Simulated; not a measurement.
# How long does CCSD(T) take for AsS4?

AsS4 has 5 atoms, and is taken here as neutral and with spin multiplicity 2. A run at the CCSD(T)/def2-SVP level (104 basis functions) needed 8.5 s, on 4 threads of an Intel Xeon 6975P-C (Granite Rapids), building on an earlier run.

Neighbour distances: As–S 2.27 Å, S–S 2.08 to 2.12 Å. Single points, run with an electronic-structure code. Settings: unrestricted. Each run used 4 threads of an Intel Xeon 6975P-C (Granite Rapids).

| Method | Basis | Energy (hartree) | Correlation energy (hartree) | Dipole (D) | Wall time | Notes |
| --- | --- | --- | --- | --- | --- | --- |
| PBE-D4 | def2-TZVP (196 functions) | −3827.76080 | – | – | 2.3 s | no search from other starts; started from an earlier run |
| B97M-V | def2-TZVP (196 functions) | −3827.91401 | – | – | 7.0 s | no search from other starts; started from an earlier run |
| r²SCAN-D4 | def2-TZVP (196 functions) | −3828.63329 | – | 0.54 | 5.5 s | no search from other starts; started from an earlier run; also forces |
| HF | 6-31G (79 functions) | −3823.74233 | – | – | 1.0 s | no search from other starts |
| B3LYP-D4 | 6-31G (79 functions) | −3828.22469 | – | – | 1.2 s | no search from other starts |
| PBE0-D4 | def2-TZVP (196 functions) | −3827.92893 | – | – | 4.4 s | no search from other starts; started from an earlier run |
| ωB97X-V | def2-TZVP (196 functions) | −3828.27251 | – | – | 9.5 s | no search from other starts; started from an earlier run |
| PBE0-DH | def2-mTZVP (124 functions) | −3827.65981 | – | – | 12 s | 29 frozen orbitals; also forces |
| MP2 | def2-TZVP (196 functions) | −3825.31305 | −0.91626 | – | 4.3 s | 29 frozen orbitals; no search from other starts; started from an earlier run |
| RPA@PBE | def2-TZVP (196 functions) | −3825.78880 | −1.49096 | – | 3.6 s | 29 frozen orbitals; no search from other starts; started from an earlier run |
| CCSD(T) | def2-SVP (104 functions) | −3824.33723 | −0.79094 | – | 8.5 s | 29 frozen orbitals; no search from other starts; started from an earlier run |

With matching settings and hardware, B3LYP-D4/6-31G took about 1.2 times as long as HF/6-31G. No ratio to HF/6-31G is drawn for the other higher levels, since the runs differ in settings.

The CCSD(T)/def2-SVP run was launched with `dft run in.yaml --threads 4 --pin off --events-out ev --progress --plain --max-ram 4787MiB`.

Each time is the wall time of a single run on a shared host, where other jobs can slow it. The program was a development build of December 2026, and later builds may differ in speed. Unless noted, its times include a search for a lower state from other starts. Results belong to these settings; their convergence is not shown here.
